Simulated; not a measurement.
# What HF and r²SCAN cost for C3H2LiN

C3H2LiN (SMILES [Li][N]=c1cc1) has 7 atoms, and is taken here as neutral and with spin multiplicity 1. A run at the r²SCAN-D4/def2-SVP level (75 basis functions) needed 3.6 s, on 1 thread of an Arm Neoverse N1. Every run below took under ten seconds.

Neighbour distances: C–N 1.22 Å, C–C 1.34 to 1.46 Å, Li–N 1.67 Å, C–H 1.07 Å. Single points, run with an electronic-structure code. Each one ran with 1 thread of an Arm Neoverse N1.

| Method | Basis | Energy (hartree) | Wall time | Notes |
| --- | --- | --- | --- | --- |
| r²SCAN-D4 | def2-SVP (75 functions) | −177.44957 | 3.6 s | no search from other starts |
| HF | STO-3G (27 functions) | −174.29555 | 0.36 s |  |

No ratio is drawn from the two times, since the runs differ in settings.

The r²SCAN-D4/def2-SVP run was launched with `dft run input.yaml --threads 1 --pin off --max-ram 2610MiB --events-out events.jsonl --progress --plain --runs-dir runs`.

Times are wall-clock times, each measured once on a host shared with other jobs, which makes it rough. The program was a development build of December 2026, and later builds may differ in speed. Unless noted, its times include a search for a lower state from other starts. Results belong to these settings; their convergence is not shown here.
